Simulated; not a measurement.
Fe2Co at 9 levels of theory: results, times and hardware

Fe2Co has 3 atoms, and is taken here as neutral and with spin multiplicity 8, which need not be its ground state. A run at the RPA@PBE/def2-TZVP level (135 basis functions) needed 8.5 s, on 4 threads of an Arm Neoverse V2, building on an earlier run. Every run below took under five minutes.

Neighbour distances: Fe–Co 2.34 to 2.35 Å, Fe–Fe 2.55 Å. Single points, computed with an electronic-structure code. Settings: unrestricted; no search from other starts. Hardware for each run: 4 threads of an Arm Neoverse V2.

Method      Basis                      Energy (hartree)  Correlation energy (hartree)  Dipole (D)  Wall time  Notes
PBE-D4      def2-TZVP (135 functions)  −3909.48558       –                             –           10 s       started from an earlier run
revPBE-D4   def2-TZVP (135 functions)  −3909.89676       –                             –           11 s       started from an earlier run
r²SCAN-D4   def2-TZVP (135 functions)  −3910.09355       –                             0.76        58 s       started from an earlier run; also forces
HF          STO-3G (54 functions)      −3864.31735       –                             –           2.9 s
PBE0-D4     def2-TZVP (135 functions)  −3909.43657       –                             –           26 s       started from an earlier run
r²SCANh-D4  def2-TZVP (135 functions)  −3910.02527       –                             –           60 s       started from an earlier run
ωB97X-V     def2-TZVP (135 functions)  −3909.63567       –                             –           1.8 min    started from an earlier run
MP2         def2-TZVP (135 functions)  −3907.56122       −1.52973                      –           26 s       15 frozen orbitals; started from an earlier run
RPA@PBE     def2-TZVP (135 functions)  −3908.05123       −2.64041                      –           8.5 s      15 frozen orbitals; started from an earlier run

No ratio to PBE-D4/def2-TZVP is drawn for the higher levels, because of different settings or a start from an earlier run. ⟨S²⟩ of the unrestricted determinant reaches 20.91, against 15.75 for a pure spin state.

The RPA@PBE/def2-TZVP run was launched with:
    dft run in.yaml --threads 4 --pin off --events-out ev --progress --plain --max-ram 3916MiB

Each time is the wall time of a single run on a host shared with other jobs, which makes it rough. The times of the program are those of a development build of December 2026. Results belong to these settings; their convergence is not shown here.
